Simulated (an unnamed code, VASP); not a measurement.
# Timings for Sr3Hf2Ge9O9: HSE06

The system is an interface cell of composition Sr3Hf2Ge9O9. A run at the HSE06 level (23 atoms, 6×6×1 k mesh) needed 46 s in the unnamed code, on one NVIDIA H100 GPU and 4 threads of an AMD EPYC 7R13 (Zen 3).

Cell: 23 atoms, edges of 4.013, 4.013 and 30.214 Å, angles of 90°. Single point, run with the unnamed code. Settings: plane waves to 420 eV with PAW (an earlier set); a 6×6×1 k mesh; no spin polarisation. HSE06 took 46 s on one NVIDIA H100 GPU and 4 threads of an AMD EPYC 7R13 (Zen 3). Result: no gap.

Another structure of this composition: 23 atoms, edges of 3.975, 3.975 and 26.810 Å, angles of 90°. Single point with forces, stress and fields on a grid, run with VASP 6.6.1. Settings: plane waves to 520 eV with PAW (Ge_d, Hf_pv, O, Sr_sv); an 8×8×2 k mesh; no spin polarisation; LDA. Result: no gap, largest force 0.068 eV/Å.

Times are wall-clock times, each measured once on a shared host, where other jobs can slow it. Other jobs may have used the GPU too. The unnamed code was a development build of December 2026, and later builds may differ in speed. The results hold for the settings shown, and need not be converged.
